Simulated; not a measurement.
# C24H8O6 at 3 levels of theory: results, times and hardware

C24H8O6 has 38 atoms, and is taken here with a charge of −1 and with spin multiplicity 2. A run at the PBE0-D4/def2-TZVP level (978 basis functions) finished in 15 s, on one NVIDIA H100 GPU and 2 threads of an AMD EPYC 7R13 (Zen 3).

Neighbour distances: C–O 1.21 to 1.39 Å, C–C 1.40 to 1.48 Å, C–H 1.10 Å. Single points, computed with an electronic-structure code. Settings: def2-TZVP (978 functions); unrestricted; no search from other starts; density fitting. Each run used one NVIDIA H100 GPU and 2 threads of an AMD EPYC 7R13 (Zen 3).
- PBE-D4 (started from an earlier run): 15 s; energy −1369.95854 hartree
- HF (started from an earlier run): 21 s; energy −1363.35832 hartree
- PBE0-D4: 15 s; energy −1369.97039 hartree

No ratio to PBE-D4 is drawn for PBE0-D4, since the runs differ in settings. ⟨S²⟩ of the unrestricted determinant reaches 2.22, against 0.75 for a pure spin state.

The PBE0-D4 run was launched with `dft run in.yaml --threads 2 --pin off --events-out ev --progress --plain --max-ram 32768MiB --backend cuda --devices 0, --max-vram 18GiB`.

Times are wall-clock times, each measured once on a host shared with other jobs, which makes it rough. Other jobs may have used the GPU too. The times of the program are those of a development build of December 2026. Results belong to these settings; their convergence is not shown here.
